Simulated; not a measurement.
# The cost of calculations on C2H5BN

C2H5BN has 9 atoms, and is taken here with a charge of −1 and with spin multiplicity 1. A run at the CCSD(T)/def2-TZVPPD level (233 basis functions) needed 5.4 min, on 2 threads of an Intel Xeon Platinum 8259CL (Cascade Lake). Every run below took under ten minutes.

Neighbour distances include: C–N 1.30 Å, B–N 1.30 Å, C–C 1.50 Å, C–H 1.09 to 1.11 Å. Single points, run with an electronic-structure code. Settings: def2-TZVPPD (233 functions). Each one ran with 2 threads of an Intel Xeon Platinum 8259CL (Cascade Lake).

| Method | Energy (hartree) | Correlation energy (hartree) | HOMO–LUMO gap (eV) | Wall time | Notes |
| --- | --- | --- | --- | --- | --- |
| PBE-D4 | −158.63910 | – | – | 3.3 s |  |
| r²SCAN-D4 | −158.74595 | – | – | 4.8 s |  |
| B3LYP-D4 | −158.86702 | – | – | 4.1 s |  |
| PBE0-D4 | −158.64449 | – | 2.58 | 4.0 s |  |
| ωB97M-V | −158.75737 | – | – | 11 s |  |
| CCSD(T) | −158.48501 | −0.73871 | – | 5.4 min | 4 frozen orbitals |

With matching settings and hardware, r²SCAN-D4 took about 1.5 times as long as PBE-D4, ωB97M-V about 3.2 times and CCSD(T) about 100 times. The highest filled level lies above zero in at least one run, where the extra charge is then held only by the finite basis.

The CCSD(T) run was launched with `dft run in.yaml --threads 2 --pin off --events-out ev --progress --plain --max-ram 4352MiB`.

Each time is the wall time of a single run on a host shared with other jobs, which makes it rough. The program was a development build of December 2026, and later builds may differ in speed. Unless noted, its times include a search for a lower state from other starts. Results belong to these settings; their convergence is not shown here.
